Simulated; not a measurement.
# The cost of calculations on SnNH2O

SnNH2O (SMILES [NH][O][SnH]) has 5 atoms, and is taken here as neutral and with spin multiplicity 2. A run at the r²SCAN-D4/def2-SVP level (64 basis functions) needed 1.1 s, on 1 thread of an AMD EPYC 9R45 (Zen 5). Every run below took under ten seconds.

Neighbour distances: Sn–O 2.10 Å, N–O 1.31 Å, Sn–H 1.88 Å, N–H 1.03 Å. Single points, computed with an electronic-structure code. Settings: unrestricted. Each one ran with 1 thread of an AMD EPYC 9R45 (Zen 5).
- r²SCAN-D4 (def2-SVP, 64 functions; no search from other starts; core potential): 1.1 s; energy −345.27607 hartree
- HF (STO-3G, 39 functions): 1.4 s; energy −6091.91916 hartree

No ratio is drawn from the two times, since the runs differ in settings.

The r²SCAN-D4/def2-SVP run was launched with `dft run input.yaml --threads 1 --pin off --max-ram 2610MiB --events-out events.jsonl --progress --plain --runs-dir runs`.

Each time is the wall time of a single run on a host shared with other jobs, which makes it rough. The times of the program are those of a development build of December 2026. Unless noted, its times include a search for a lower state from other starts. Results belong to these settings; their convergence is not shown here.
